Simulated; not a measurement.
# What HF and r²SCAN cost for C4H11FOSi

C4H11FOSi (SMILES CCCCO[SiH2]F) has 18 atoms, and is taken here as neutral and with spin multiplicity 1. A run at the r²SCAN-D4/def2-SVP level (157 basis functions) finished in 2.2 s, on 4 threads of an Arm Neoverse V1. Every run below took under ten seconds.

Neighbour distances include: Si–F 1.60 Å, Si–O 1.61 Å, C–O 1.40 Å, C–C 1.52 to 1.53 Å. Single points, computed with an electronic-structure code. Each one ran with 4 threads of an Arm Neoverse V1.

| Method | Basis | Energy (hartree) | Wall time | Notes |
| --- | --- | --- | --- | --- |
| r²SCAN-D4 | def2-SVP (157 functions) | −623.14259 | 2.2 s | no search from other starts |
| HF | STO-3G (50 functions) | −613.56574 | 0.22 s |  |

No ratio is drawn from the two times, since the runs differ in settings.

The r²SCAN-D4/def2-SVP run was launched with `dft run input.yaml --threads 4 --pin off --max-ram 7830MiB --events-out events.jsonl --progress --plain --runs-dir runs`.

Times are wall-clock times, each measured once on a shared host, where other jobs can slow it. The program was a development build of December 2026, and later builds may differ in speed. Unless noted, its times include a search for a lower state from other starts. Results belong to these settings; their convergence is not shown here.
